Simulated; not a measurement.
# C6H3ClO2S: results and run times by method

C6H3ClO2S (SMILES O=C1C=CC(=O)C(Cl)=C1S) has 13 atoms, and is taken here as neutral and with spin multiplicity 1. A run at the CCSD(T)/def2-SVP level (163 basis functions) took 3.6 min, on 2 threads of an Intel Xeon at 2.5 GHz (Skylake/Cascade Lake).

Neighbour distances include: C–Cl 1.73 Å, C–S 1.74 Å, C–O 1.22 Å, C–C 1.34 to 1.51 Å. Single points, computed with an electronic-structure code. Each run used 2 threads of an Intel Xeon at 2.5 GHz (Skylake/Cascade Lake).

| Method | Basis | Energy (hartree) | Correlation energy (hartree) | Wall time | Notes |
| --- | --- | --- | --- | --- | --- |
| MP2 | def2-TZVPP (374 functions) | −1237.57817 | −1.73936 | 1.8 min | 18 frozen orbitals |
| CCSD(T) | def2-SVP (163 functions) | −1236.59795 | −1.49453 | 3.6 min | 18 frozen orbitals |

No ratio is drawn from the two times, since the runs differ in settings.

Another geometry was used too. Neighbour distances include: C–Cl 1.72 Å, C–S 1.74 Å, C–O 1.21 to 1.22 Å, C–C 1.33 to 1.48 Å. Single point, computed with an electronic-structure code. Settings: def2-SVP (163 functions); no search from other starts. r²SCAN-D4 took 11 s on 2 threads of an Intel Xeon at 2.5 GHz (Skylake/Cascade Lake). Result: energy −1238.45037 hartree, HOMO–LUMO gap 1.65 eV.

The CCSD(T)/def2-SVP run was launched with `dft run input.yaml --threads 2 --pin off --max-ram 5220MiB --events-out events.jsonl --progress --plain --runs-dir runs`.

Times are wall-clock times, each measured once on a shared host, where other jobs can slow it. The program was a development build of December 2026, and later builds may differ in speed. Unless noted, its times include a search for a lower state from other starts. The results hold for the settings shown, and need not be converged.
